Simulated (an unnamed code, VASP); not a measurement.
# Timings for BO: r²SCAN

The system is a crystal of composition BO. A relaxation of cell and atoms at the r²SCAN level (4 atoms, 18×18×8 k mesh) finished in 44 s in the unnamed code, on 1 thread of an Intel Xeon 6975P-C (Granite Rapids).

Starting cell: 4 atoms, space group P-6m2, edges of 2.519, 2.519 and 6.500 Å, angles of 90°, 90° and 120°, 8.93 Å³ per atom. Relaxation of cell and atoms, run with the unnamed code. Settings: plane waves to 500 eV with PAW; an 18×18×8 k mesh; no spin polarisation. r²SCAN took 44 s on 1 thread of an Intel Xeon 6975P-C (Granite Rapids). Result: relaxed volume 8.81 Å³/atom, no gap.

Starting cell: 2 atoms, space group P-6m2, edges of 2.466, 2.466 and 2.405 Å, angles of 90°, 90° and 120°, 6.33 Å³ per atom. Relaxation of cell and atoms, run with VASP 6.6.1. Settings: plane waves to 600 eV with PAW (B, O); a 12×12×8 k mesh; no spin polarisation; PBE. Result: relaxed volume 6.74 Å³/atom, no gap.

The r²SCAN run was launched with `dft run input.yaml --threads 1 --pin off --max-ram 2560MiB --backend cpu --events-out ev --progress --plain --runs-dir out`.

Each time is the wall time of a single run on a host shared with other jobs, which makes it rough. The unnamed code was a development build of December 2026, and later builds may differ in speed. The results hold for the settings shown, and need not be converged.
